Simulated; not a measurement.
# The cost of calculations on InBGeH3Cl

InBGeH3Cl (SMILES [BH2][GeH-][In+][Cl]) has 7 atoms, and is taken here as neutral and with spin multiplicity 1. A run at the r²SCAN-D4/def2-SVP level (105 basis functions) finished in 2.2 s, on 2 threads of an Arm Neoverse V1. Every run below took under ten seconds.

Neighbour distances include: In–Ge 2.79 Å, In–Cl 2.37 Å, B–Ge 2.05 Å, Ge–H 1.62 Å. Single points, run with an electronic-structure code. Hardware for each run: 2 threads of an Arm Neoverse V1.

| Method | Basis | Energy (hartree) | Wall time | Notes |
| --- | --- | --- | --- | --- |
| r²SCAN-D4 | def2-SVP (105 functions) | −2753.59012 | 2.2 s | no search from other starts; core potential |
| HF | STO-3G (62 functions) | −8215.32583 | 0.64 s |  |

No cost ratio is given, since the runs differ in settings.

The r²SCAN-D4/def2-SVP run was launched with `dft run input.yaml --threads 2 --pin off --max-ram 4350MiB --events-out events.jsonl --progress --plain --runs-dir runs`.

Each time is the wall time of a single run on a host shared with other jobs, which makes it rough. The times of the program are those of a development build of December 2026. Unless noted, its times include a search for a lower state from other starts. Results belong to these settings; their convergence is not shown here.
